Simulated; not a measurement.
# Zr8P3N at 2 levels of theory: results, times and hardware

The system is a crystal of composition Zr8P3N. A relaxation of cell and atoms at the r²SCAN level (12 atoms, 8×8×8 k mesh) finished in 16 min, on 2 threads of an Arm Neoverse V1.

Starting cell: 12 atoms, space group Immm, edges of 6.864 Å, angles of 106°, 106° and 116.6°, 20.50 Å³ per atom. Relaxation of cell and atoms, computed with an electronic-structure code. Settings: plane waves to 500 eV with PAW; an 8×8×8 k mesh; no spin polarisation. r²SCAN took 16 min on 2 threads of an Arm Neoverse V1. Result: relaxed volume 20.61 Å³/atom, no gap.

Starting cell: 12 atoms, space group Immm, edges of 6.869 Å, angles of 106°, 106° and 116.7°, 20.54 Å³ per atom. Relaxation of cell and atoms, computed with an electronic-structure code. Settings: plane waves to 420 eV with PAW; an 8×8×8 k mesh; no spin polarisation. PBE took 4.8 min on 2 threads of an AMD EPYC 7R43 (Zen 3). Result: relaxed volume 20.64 Å³/atom, no gap.

The r²SCAN run was launched with `dft run input.yaml --threads 2 --pin off --max-ram 5120MiB --backend cpu --events-out ev --progress --plain --runs-dir out`.

Times are wall-clock times, each measured once on a shared host, where other jobs can slow it. The program was a development build of December 2026, and later builds may differ in speed. The results hold for the settings shown, and need not be converged.
